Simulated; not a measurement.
# C12H16S2Ta at 6 levels of theory: results, times and hardware

C12H16S2Ta has 31 atoms, and is taken here as neutral and with spin multiplicity 2. A run at the RPA@PBE/def2-TZVP level (582 basis functions) finished in 11 s, on one NVIDIA H100 GPU and 2 threads of an AMD EPYC 7R13 (Zen 3), building on an earlier run. Every run below took under a minute.

Neighbour distances include: Ta–S 2.49 Å, Ta–C 2.40 to 2.48 Å, C–C 1.42 to 1.50 Å, S–H 1.37 Å. Single points, run with an electronic-structure code. Settings: def2-TZVP (582 functions); unrestricted; no search from other starts; core potential; started from an earlier run. Each run used one NVIDIA H100 GPU and 2 threads of an AMD EPYC 7R13 (Zen 3).
- PBE-D4 (density fitting; also forces): 6.5 s; energy −1319.73997 hartree, dipole 4.64 D
- r²SCAN-D4 (density fitting): 8.0 s; energy −1320.34964 hartree
- PBE0-D4 (density fitting): 4.8 s; energy −1319.81958 hartree
- ωB97M-V (density fitting): 11 s; energy −1320.30351 hartree
- MP2 (22 frozen orbitals): 7.5 s; energy −1318.15158 hartree, correlation energy −2.69678 hartree
- RPA@PBE (22 frozen orbitals): 11 s; energy −1319.48777 hartree, correlation energy −4.19884 hartree

No ratio to PBE-D4 is drawn for the higher levels, since the runs differ in settings.

The RPA@PBE run was launched with `dft run in.yaml --threads 2 --pin off --events-out ev --progress --plain --max-ram 22528MiB --backend cuda --devices 0, --max-vram 18GiB`.

Each time is the wall time of a single run on a shared host, where other jobs can slow it. Other jobs may have used the GPU too. The program was a development build of December 2026, and later builds may differ in speed. Results belong to these settings; their convergence is not shown here.
